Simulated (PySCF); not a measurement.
# The cost of calculations on C8H8GeO2S2

C8H8GeO2S2 (SMILES COC(=O)c1cc2s[c]([GeH3])cc2s1) has 21 atoms, and is taken here as neutral and with spin multiplicity 1. A run at the B3LYP/def2-SVP level (248 basis functions) needed 35 s in PySCF, on 1 thread of an Arm Neoverse V1.

Neighbour distances include: Ge–C 1.93 Å, C–S 1.73 to 1.74 Å, C–O 1.21 to 1.42 Å, C–C 1.36 to 1.46 Å. NMR calculation, run with PySCF 2.14.0 (with in-house routines). Settings: 6-31G* (224 functions); density fitting. ωB97X-D took 99 s on 1 thread of an Arm Neoverse V1. Result: mean C shielding 70.4 ppm, mean H shielding 27.49 ppm, HOMO–LUMO gap 8.06 eV.

The geometry is the same as above. Single point, run with PySCF 2.14.0 (with in-house routines). Settings: def2-SVP (248 functions); density fitting. B3LYP took 35 s on 1 thread of an Arm Neoverse V1. Result: energy −3332.71555 hartree, HOMO–LUMO gap 4.43 eV, dipole 2.00 D.

Each time is the wall time of a single run on a shared host, where other jobs can slow it. Results belong to these settings; their convergence is not shown here.
